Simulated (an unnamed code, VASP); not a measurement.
# Timings for Al16N15: PBE, HSE06 and more

The system is a supercell of composition Al16N15 with a charge of +3 per cell. A run at the HSE06 level (31 atoms, 1×1×1 shifted k mesh) took 19 s in the unnamed code, on one NVIDIA H100 GPU and 2 threads of an AMD EPYC 7R13 (Zen 3), building on an earlier run.

Cell: 31 atoms, edges of 6.260, 6.260 and 10.035 Å, angles of 90°, 90° and 120°, 10.98 Å³ per atom. Single points with forces, computed with the unnamed code. Settings: a 1×1×1 shifted k mesh; no spin polarisation. Each run used one NVIDIA H100 GPU and 2 threads of an AMD EPYC 7R13 (Zen 3).

| Method | Basis | Gap (eV) | Largest force (eV/Å) | Wall time | Notes |
| --- | --- | --- | --- | --- | --- |
| LDA | PAW (an earlier set), 420 eV | 1.73 | 0.200 | 19 s |  |
| PBE | PAW (an earlier set), 550 eV | 1.73 | 0.008 | 18 s |  |
| r²SCAN | PAW (an earlier set), 500 eV | 2.05 | 0.222 | 18 s |  |
| HSE06 | PAW (an earlier set), 420 eV | 2.76 | 0.334 | 19 s | started from an earlier run; also populations and analysis of states |

No ratio to PBE is drawn for r²SCAN or HSE06, since the runs differ in settings. The gap is 1.03 eV wider with HSE06 than with LDA.

Another structure of this composition: 31 atoms, edges of 6.260, 6.260 and 10.036 Å, angles of 90°, 90° and 120°, 10.99 Å³ per atom. Single points with forces and stress, run with VASP 6.6.1. Settings: a 1×1×1 shifted k mesh; no spin polarisation.

| Method | Basis | Largest force (eV/Å) | Hardware | Notes |
| --- | --- | --- | --- | --- |
| PBE | PAW (Al, N), 520 eV | 0.283 | 1 MPI rank, Intel Xeon Platinum 8375C (Ice Lake) |  |
| r²SCAN | PAW (Al, N), 580 eV | 0.239 | 1 MPI rank, AMD EPYC (Zen 5) | symmetry off |
| HSE06 | PAW (Al, N), 520 eV | 0.339 | 1 MPI rank, AMD EPYC (Zen 5) | PRECFOCK = Fast; symmetry off; also fields on a grid |

Each step of the HSE06 (VASP) run was launched with `mpirun -np 1 vasp_std > vasp.out`.

Each time is the wall time of a single run on a shared host, where other jobs can slow it. Other jobs may have used the GPU too. The times of the unnamed code are those of a development build of December 2026. Gaps lie between the cell's highest filled and lowest empty level on the k mesh. The 1×1×1 mesh is coarse, and a denser one would cost more. Results belong to these settings; their convergence is not shown here.
